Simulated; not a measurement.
# Timings for HSO: PBE, CCSD(T) and more

HSO has 3 atoms, and is taken here with a charge of +1 and with spin multiplicity 3, which need not be its ground state. A run at the CCSD(T)/def2-QZVPP level (157 basis functions) finished in 22 s, on 4 threads of an Arm Neoverse N1. Every run below took under five minutes.

Neighbour distances: S–O 1.62 Å, O–H 0.97 Å. Single points, run with an electronic-structure code. Settings: unrestricted.

| Method | Basis | Energy (hartree) | Correlation energy (hartree) | Wall time | Hardware | Notes |
| --- | --- | --- | --- | --- | --- | --- |
| PBE | cc-pVDZ (37 functions) | −473.36471 | – | 0.52 s | 1 thread, AMD EPYC 7R13 (Zen 3) |  |
| revPBE | cc-pVDZ (37 functions) | −473.52081 | – | 0.45 s | 1 thread, AMD EPYC 7R13 (Zen 3) |  |
| r²SCAN | cc-pVDZ (37 functions) | −473.54486 | – | 1.2 s | 1 thread, AMD EPYC 7R13 (Zen 3) |  |
| HF | cc-pVDZ (37 functions) | −472.60885 | – | 0.34 s | 1 thread, AMD EPYC 7R13 (Zen 3) |  |
| B3LYP | cc-pVDZ (37 functions) | −473.62334 | – | 0.68 s | 1 thread, AMD EPYC 7R13 (Zen 3) |  |
| PBE0 | cc-pVDZ (37 functions) | −473.38863 | – | 0.94 s | 1 thread, AMD EPYC 7R13 (Zen 3) |  |
| ωB97M-V | cc-pVDZ (37 functions) | −473.56155 | – | 2.8 s | 1 thread, AMD EPYC 7R13 (Zen 3) |  |
| B2PLYP | cc-pVDZ (37 functions) | −473.41154 | – | 1.1 s | 1 thread, AMD EPYC 7R13 (Zen 3) | 6 frozen orbitals |
| RPA@PBE | cc-pVDZ (37 functions) | −473.04939 | −0.46748 | 0.69 s | 1 thread, AMD EPYC 7R13 (Zen 3) | 6 frozen orbitals |
| CCSD(T) | cc-pVDZ (37 functions) | −472.92272 | −0.31387 | 1.3 s | 1 thread, AMD EPYC 7R13 (Zen 3) | 6 frozen orbitals |
| CCSD(T) | def2-QZVPP (157 functions) | −473.10033 | −0.42619 | 22 s | 4 threads, Arm Neoverse N1 | 6 frozen orbitals |
| CCSDT(Q) | cc-pVDZ (37 functions) | −472.92470 | −0.31585 | 13 s | 1 thread, AMD EPYC 7R13 (Zen 3) | 6 frozen orbitals |
| CCSDTQ | cc-pVDZ (37 functions) | −472.92450 | −0.31564 | 82 s | 1 × NVIDIA H100 + 2 threads, AMD EPYC 7R13 (Zen 3) | 6 frozen orbitals |

No ratio to PBE/cc-pVDZ is drawn for the higher levels, because of different hardware or settings or searches for a lower state. CCSDTQ/cc-pVDZ lies 1.78 millihartree below CCSD(T)/cc-pVDZ.

The CCSD(T)/def2-QZVPP run was launched with `dft run in.yaml --threads 4 --pin off --events-out ev --progress --plain --max-ram 9574MiB`.

Each time is the wall time of a single run on a host shared with other jobs, which makes it rough. Other jobs may have used the GPU too. The times of the program are those of a development build of December 2026. Unless noted, its times include a search for a lower state from other starts. Results belong to these settings; their convergence is not shown here.
